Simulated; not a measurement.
# Al4BiSb3 at 4 levels of theory: results, times and hardware

The system is a crystal of composition Al4BiSb3. A run at the HSE06 level (8 atoms, 4×4×2 k mesh) needed 4.5 min, on 4 threads of an Arm Neoverse V1. Every run below took under five minutes.

Cell: 8 atoms, space group Cm, edges of 7.620, 7.620 and 7.618 Å, angles of 99.6°, 99.6° and 33.6°, 30.11 Å³ per atom. Single points with forces, stress and bands on a path, run with an electronic-structure code. Settings: no spin polarisation. Hardware for each run: 4 threads of an Arm Neoverse V1.
- PBE (plane waves to 420 eV with PAW; 6×6×4 mesh): 29 s; gap 0.89 eV, pressure 1.2 GPa, largest force 0.025 eV/Å
- r²SCAN (plane waves to 500 eV with PAW; 6×6×4 mesh; also fields on a grid): 41 s; gap 1.29 eV, pressure 0.0 GPa, largest force 0.000 eV/Å
- HSE06 (plane waves to 420 eV with PAW; 4×4×2 mesh): 4.5 min; gap 1.55 eV, pressure −0.3 GPa, largest force 0.036 eV/Å
- PBE0 (plane waves to 420 eV with PAW; 4×4×2 mesh): 4.5 min; gap 2.17 eV, pressure −0.4 GPa, largest force 0.036 eV/Å

No ratio to PBE is drawn for r²SCAN, HSE06 or PBE0, since the runs differ in settings.

Starting cell: 8 atoms, space group Cm, edges of 7.684, 7.684 and 7.680 Å, angles of 99.6°, 99.6° and 33.6°, 30.87 Å³ per atom. Relaxation of cell and atoms, computed with an electronic-structure code. Further output: fields on a grid. Settings: plane waves to 500 eV with PAW; a 6×6×4 k mesh; no spin polarisation. r²SCAN took 3.0 min on 4 threads of an Arm Neoverse V1. Result: relaxed volume 30.11 Å³/atom, gap 1.29 eV.

The HSE06 run was launched with `dft run input.yaml --threads 4 --pin off --max-ram 5529MiB --backend cpu --events-out ev --progress --plain --runs-dir out`.

Times are wall-clock times, each measured once on a shared host, where other jobs can slow it. The times of the program are those of a development build of December 2026. Gaps are read on the k mesh, which can miss the band edges. The results hold for the settings shown, and need not be converged.
